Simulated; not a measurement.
# The cost of calculations on Al10H6O18

The system is a slab of composition Al10H6O18. A relaxation of the atoms at the r²SCAN level (34 atoms, 4×4×1 k mesh) took 2.7 min, on 8 threads of an Intel Xeon Platinum 8488C (Sapphire Rapids). Every run below took under five minutes.

Starting cell: 34 atoms, edges of 4.759, 4.759 and 28.501 Å, angles of 90°, 90° and 120°. Relaxations of the atoms, run with an electronic-structure code. Further output: fields on a grid. Settings: a 4×4×1 k mesh; no spin polarisation.

| Method | Basis | Gap (eV) | Wall time | Hardware |
| --- | --- | --- | --- | --- |
| PBE | PAW, 420 eV | 5.27 | 1.7 min | 8 threads, AMD EPYC 7R13 (Zen 3) |
| PBEsol | PAW, 420 eV | 5.40 | 82 s | 8 threads, AMD EPYC 7R13 (Zen 3) |
| r²SCAN | PAW, 500 eV | 6.06 | 2.7 min | 8 threads, Intel Xeon Platinum 8488C (Sapphire Rapids) |

No ratio to PBE is drawn for r²SCAN, since the runs differ in hardware and settings.

The r²SCAN run was launched with `dft run input.yaml --threads 8 --pin off --max-ram 24576MiB --backend cpu --events-out ev --progress --plain --runs-dir out`.

Times are wall-clock times, each measured once on a host shared with other jobs, which makes it rough. The program was a development build of December 2026, and later builds may differ in speed. Gaps lie between the cell's highest filled and lowest empty level on the k mesh. The results hold for the settings shown, and need not be converged.
